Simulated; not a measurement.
# How long does ωB97M-V take for CH8BNSi?

CH8BNSi (SMILES C[SiH2]BN) has 12 atoms, and is taken here as neutral and with spin multiplicity 3, which need not be its ground state. A run at the ωB97M-V/def2-SVP level (100 basis functions) needed 21 s, on 2 threads of an Arm Neoverse V2. Every run below took under a minute.

Neighbour distances include: Si–C 1.88 Å, B–Si 2.02 Å, B–N 1.39 Å, Si–H 1.50 Å. Single point, run with an electronic-structure code. Settings: def2-SVP (100 functions); unrestricted. ωB97M-V took 21 s on 2 threads of an Arm Neoverse V2. Result: energy −411.57282 hartree.

Another geometry was used too. Neighbour distances include: Si–C 2.01 Å, B–Si 2.15 Å, B–N 1.31 Å, Si–H 1.38 to 1.66 Å. The geometry need not be a minimum. Single point with forces, computed with an electronic-structure code. Settings: def2-SVP (100 functions); unrestricted. BHLYP-D3(BJ)-ATM took 4.9 s on 2 threads of an Arm Neoverse V2. Result: energy −411.44676 hartree, dipole 0.59 D.

The ωB97M-V run was launched with `dft run in.yaml --threads 2 --pin off --events-out ev --progress --plain --max-ram 4352MiB`.

Each time is the wall time of a single run on a shared host, where other jobs can slow it. The program was a development build of December 2026, and later builds may differ in speed. Unless noted, its times include a search for a lower state from other starts. The results hold for the settings shown, and need not be converged.
